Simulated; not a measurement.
# The cost of calculations on In5Sb

The system is a crystal of composition In5Sb. A run at the r²SCAN level (6 atoms, 10×10×2 k mesh) finished in 18 s, on 1 thread of an Intel Xeon 6975P-C (Granite Rapids). Every run below took under a minute.

Cell: 6 atoms, space group P4/mmm, edges of 3.352, 3.352 and 14.867 Å, angles of 90°, 27.84 Å³ per atom. Single points with forces and stress, run with an electronic-structure code. Settings: a 10×10×2 k mesh; no spin polarisation. Each run used 1 thread of an Intel Xeon 6975P-C (Granite Rapids).
- PBE (plane waves to 420 eV with PAW; also bands on a path, DOS, Bader charges, populations and fields on a grid): 54 s; no gap, pressure 0.0 GPa, largest force 0.002 eV/Å
- r²SCAN (plane waves to 500 eV with PAW): 18 s; no gap, pressure −1.4 GPa, largest force 0.026 eV/Å

No ratio is drawn from the two times, since the runs differ in settings.

The r²SCAN run was launched with `dft run input.yaml --threads 1 --pin off --max-ram 2560MiB --backend cpu --events-out ev --progress --plain --runs-dir out`.

Each time is the wall time of a single run on a host shared with other jobs, which makes it rough. The program was a development build of December 2026, and later builds may differ in speed. The results hold for the settings shown, and need not be converged.
